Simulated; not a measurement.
# B2H7 at 2 levels of theory: results, times and hardware

B2H7 has 9 atoms, and is taken here as neutral and with spin multiplicity 2. A run at the PBE0-D4/def2-TZVPD level (137 basis functions) took 1.2 s, on 4 threads of an Arm Neoverse V1, building on an earlier run. Every run below took under ten seconds.

Neighbour distances: B–B 1.83 Å, B–H 1.19 to 1.38 Å. Single points, computed with an electronic-structure code. Settings: def2-TZVPD (137 functions); unrestricted; no search from other starts; started from an earlier run. Each run used 4 threads of an Arm Neoverse V1.

| Method | Energy (hartree) | Wall time |
| --- | --- | --- |
| PBE-D4 | −53.69764 | 1.3 s |
| PBE0-D4 | −53.71622 | 1.2 s |

No cost ratio is given, because of a start from an earlier run.

The PBE0-D4 run was launched with `dft run in.yaml --threads 4 --pin off --events-out ev --progress --plain --max-ram 3916MiB`.

Times are wall-clock times, each measured once on a shared host, where other jobs can slow it. The program was a development build of December 2026, and later builds may differ in speed. The results hold for the settings shown, and need not be converged.
